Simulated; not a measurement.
# The cost of calculations on InH2OF3

InH2OF3 has 7 atoms, and is taken here with a charge of −1 and with spin multiplicity 2. A run at the PBE0-D4/def2-TZVPD level (234 basis functions) finished in 7.5 s, on 4 threads of an Arm Neoverse V2, building on an earlier run.

Neighbour distances: In–F 1.94 to 1.96 Å, In–O 2.28 Å, O–H 0.97 Å. Single points, run with an electronic-structure code. Settings: def2-TZVPD (234 functions); unrestricted; no search from other starts; core potential; started from an earlier run. Hardware for each run: 4 threads of an Arm Neoverse V2.

| Method | Energy (hartree) | Wall time |
| --- | --- | --- |
| PBE-D4 | −566.06388 | 4.8 s |
| r²SCAN-D4 | −566.32791 | 10 s |
| PBE0-D4 | −566.04600 | 7.5 s |

No ratio to PBE-D4 is drawn for r²SCAN-D4 or PBE0-D4, because of a start from an earlier run. The highest filled level lies above zero in at least one run, where the extra charge is then held only by the finite basis.

The PBE0-D4 run was launched with `dft run in.yaml --threads 4 --pin off --events-out ev --progress --plain --max-ram 3916MiB`.

Times are wall-clock times, each measured once on a host shared with other jobs, which makes it rough. The times of the program are those of a development build of December 2026. Results belong to these settings; their convergence is not shown here.
